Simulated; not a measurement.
# What r²SCAN and CCSD(T) cost for C2H6GeOS

C2H6GeOS (SMILES SC1O[CH]1[GeH3]) has 11 atoms, and is taken here as neutral and with spin multiplicity 1. A run at the CCSD(T)/def2-SVP level (122 basis functions) needed 17 s, on 2 threads of an Intel Xeon Platinum 8259CL (Cascade Lake). Every run below took under a minute.

Neighbour distances include: Ge–C 1.97 Å, C–S 1.81 Å, C–O 1.39 to 1.43 Å, C–C 1.47 Å. Single points, computed with an electronic-structure code. Hardware for each run: 2 threads of an Intel Xeon Platinum 8259CL (Cascade Lake).

| Method | Basis | Energy (hartree) | Correlation energy (hartree) | Wall time | Notes |
| --- | --- | --- | --- | --- | --- |
| MP2 | def2-TZVPP (267 functions) | −2627.99590 | −1.00625 | 12 s | 17 frozen orbitals |
| CCSD(T) | def2-SVP (122 functions) | −2627.29951 | −0.89337 | 17 s | 17 frozen orbitals |

No cost ratio is given, since the runs differ in settings.

Another geometry was used too. Neighbour distances include: Ge–C 1.96 Å, C–S 1.80 Å, C–O 1.38 to 1.41 Å, C–C 1.46 Å. Single point, computed with an electronic-structure code. Settings: def2-SVP (122 functions); no search from other starts. r²SCAN-D4 took 2.4 s on 2 threads of an Intel Xeon Platinum 8259CL (Cascade Lake). Result: energy −2629.55568 hartree, HOMO–LUMO gap 6.33 eV.

The CCSD(T)/def2-SVP run was launched with `dft run input.yaml --threads 2 --pin off --max-ram 5220MiB --events-out events.jsonl --progress --plain --runs-dir runs`.

Times are wall-clock times, each measured once on a shared host, where other jobs can slow it. The times of the program are those of a development build of December 2026. Unless noted, its times include a search for a lower state from other starts. The results hold for the settings shown, and need not be converged.
